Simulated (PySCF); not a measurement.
# How long does ωB97X take for YbF2?

YbF2 has 3 atoms, and is taken here with a charge of +1 and with spin multiplicity 1. A run at the ωB97X level (61 basis functions) needed 1.8 s in PySCF, on 2 threads of an Arm Neoverse V2, building on an earlier run. Every run below took under ten seconds.

Neighbour distances: Yb–F 1.89 Å. Single points with forces, computed with PySCF 2.14.0. Settings: Yb lcecp-1-SVP with ECP59, F def2-SVP (61 functions); density fitting; 13 f electrons in the core, outside the multiplicity; started from an earlier run. Each run used 2 threads of an Arm Neoverse V2.
- M06-L: 1.9 s; energy −238.81829 hartree, HOMO–LUMO gap 6.50 eV
- ωB97X: 1.8 s; energy −238.78625 hartree, HOMO–LUMO gap 12.52 eV

No cost ratio is given, because of a start from an earlier run.

The ωB97X run was launched with `OMP_NUM_THREADS=2 python run.py`.

Times are wall-clock times, each measured once on a host shared with other jobs, which makes it rough. The results hold for the settings shown, and need not be converged.
